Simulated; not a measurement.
# What MP2 and CCSD(T) cost for TaN3H5F

TaN3H5F has 10 atoms, and is taken here as neutral and with spin multiplicity 3, which need not be its ground state. A run at the CCSD(T)/def2-SVP level (113 basis functions) took 2.1 min, on 2 threads of an Arm Neoverse V1. Every run below took under five minutes.

Neighbour distances include: Ta–F 1.91 Å, Ta–N 2.00 to 2.25 Å, N–N 1.38 to 1.42 Å, Ta–H 1.77 Å. Single points, computed with an electronic-structure code. Settings: unrestricted; core potential. Hardware for each run: 2 threads of an Arm Neoverse V1.
- MP2 (def2-TZVPP, 250 functions; 4 frozen orbitals): 17 s; energy −323.44546 hartree, correlation energy −1.24609 hartree
- CCSD(T) (def2-SVP, 113 functions; 4 frozen orbitals): 2.1 min; energy −322.85486 hartree, correlation energy −0.99747 hartree

No cost ratio is given, since the runs differ in settings.

The CCSD(T)/def2-SVP run was launched with `dft run input.yaml --threads 2 --pin off --max-ram 5220MiB --events-out events.jsonl --progress --plain --runs-dir runs`.

Each time is the wall time of a single run on a host shared with other jobs, which makes it rough. The times of the program are those of a development build of December 2026. Unless noted, its times include a search for a lower state from other starts. The results hold for the settings shown, and need not be converged.
